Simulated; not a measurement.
# Timings for NbO2I: PBE and r²SCAN

The system is a crystal of composition NbO2I. A run at the r²SCAN level (16 atoms, 1×6×5 k mesh) took 94 s, on 1 thread of an Arm Neoverse V1. Every run below took under five minutes.

Cell: 16 atoms, space group Pnma, edges of 21.420, 3.801 and 3.967 Å, angles of 90°, 20.18 Å³ per atom. Single points with forces and stress, computed with an electronic-structure code. Settings: no spin polarisation. Each one ran with 1 thread of an Arm Neoverse V1.
- PBE (plane waves to 420 eV with PAW; 1×4×4 mesh): 22 s; gap 1.07 eV, pressure −0.8 GPa, largest force 0.524 eV/Å
- r²SCAN (plane waves to 500 eV with PAW; 1×6×5 mesh; also populations and field gradients): 94 s; gap 1.22 eV, pressure −3.1 GPa, largest force 0.723 eV/Å

No cost ratio is given, since the runs differ in settings. The forces show that the atoms are well away from equilibrium.

The r²SCAN run was launched with `dft run input.yaml --threads 1 --pin off --max-ram 2560MiB --backend cpu --events-out ev --progress --plain --runs-dir out`.

Each time is the wall time of a single run on a host shared with other jobs, which makes it rough. The times of the program are those of a development build of December 2026. Gaps are read on the k mesh, which can miss the band edges. Results belong to these settings; their convergence is not shown here.
